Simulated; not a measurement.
# AlSiNH4O at 2 levels of theory: results, times and hardware

AlSiNH4O has 8 atoms, and is taken here as neutral and with spin multiplicity 1. A run at the r²SCAN-D4/def2-SVP level (84 basis functions) finished in 2.5 s, on 2 threads of an Intel Xeon at 2.5 GHz (Skylake/Cascade Lake).

Neighbour distances include: Al–Si 2.59 Å, Si–O 1.52 Å, Al–O 1.98 Å, Al–N 1.78 Å. Single points, computed with an electronic-structure code. Each run used 2 threads of an Intel Xeon at 2.5 GHz (Skylake/Cascade Lake).

| Method | Basis | Energy (hartree) | HOMO–LUMO gap (eV) | Wall time | Notes |
| --- | --- | --- | --- | --- | --- |
| r²SCAN-D4 | def2-SVP (84 functions) | −663.93807 | 1.80 | 2.5 s | no search from other starts |
| HF | STO-3G (32 functions) | −654.51884 | – | 0.35 s |  |

No cost ratio is given, since the runs differ in settings.

The r²SCAN-D4/def2-SVP run was launched with `dft run input.yaml --threads 2 --pin off --max-ram 4350MiB --events-out events.jsonl --progress --plain --runs-dir runs`.

Each time is the wall time of a single run on a host shared with other jobs, which makes it rough. The times of the program are those of a development build of December 2026. Unless noted, its times include a search for a lower state from other starts. Results belong to these settings; their convergence is not shown here.
